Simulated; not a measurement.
# CaAu6 at 6 levels of theory: results, times and hardware

CaAu6 has 7 atoms, and is taken here as neutral and with spin multiplicity 1. A run at the MP2/def2-TZVP level (276 basis functions) took 24 s, on 4 threads of an Intel Xeon Platinum 8259CL (Cascade Lake), building on an earlier run.

Neighbour distances: Au–Au 2.64 to 3.06 Å, Ca–Au 2.66 to 3.78 Å. Single points, computed with an electronic-structure code. Settings: def2-TZVP (276 functions); no search from other starts; core potential; started from an earlier run. Each one ran with 4 threads of an Intel Xeon Platinum 8259CL (Cascade Lake).

| Method | Energy (hartree) | Correlation energy (hartree) | HOMO–LUMO gap (eV) | Dipole (D) | Wall time | Notes |
| --- | --- | --- | --- | --- | --- | --- |
| PBE-D4 | −1492.34780 | – | 1.21 | 2.72 | 12 s | also forces |
| r²SCAN-D4 | −1492.61511 | – | 1.48 | – | 18 s |  |
| HSE06-D4 | −1492.07202 | – | 1.92 | – | 18 s |  |
| PBE0-D4 | −1492.08116 | – | 2.63 | – | 24 s |  |
| ωB97X-V | −1491.92535 | – | 6.15 | – | 46 s |  |
| MP2 | −1488.59876 | −2.90565 | – | – | 24 s | 5 frozen orbitals |

No ratio to PBE-D4 is drawn for the higher levels, since the runs differ in settings.

The MP2 run was launched with `dft run in.yaml --threads 4 --pin off --events-out ev --progress --plain --max-ram 8704MiB`.

Each time is the wall time of a single run on a host shared with other jobs, which makes it rough. The program was a development build of December 2026, and later builds may differ in speed. Results belong to these settings; their convergence is not shown here.
